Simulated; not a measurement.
# How long does r²SCAN take for SiNO2?

SiNO2 has 4 atoms, and is taken here with a charge of −1 and with spin multiplicity 1. A run at the r²SCAN-D4/def2-SVPD level (90 basis functions) took 1.2 s, on 2 threads of an Arm Neoverse V1. Every run below took under ten seconds.

Neighbour distances: Si–O 1.68 Å, Si–N 1.57 Å, O–O 1.49 Å. Single points, run with an electronic-structure code. Each one ran with 2 threads of an Arm Neoverse V1.

| Method | Basis | Energy (hartree) | Wall time | Notes |
| --- | --- | --- | --- | --- |
| r²SCAN-D4 | def2-SVPD (90 functions) | −494.24579 | 1.2 s | no search from other starts |
| HF | STO-3G (24 functions) | −486.66118 | 0.08 s |  |

No ratio is drawn from the two times, since the runs differ in settings.

The r²SCAN-D4/def2-SVPD run was launched with `dft run input.yaml --threads 2 --pin off --max-ram 4350MiB --events-out events.jsonl --progress --plain --runs-dir runs`.

Each time is the wall time of a single run on a shared host, where other jobs can slow it. The program was a development build of December 2026, and later builds may differ in speed. Unless noted, its times include a search for a lower state from other starts. The results hold for the settings shown, and need not be converged.
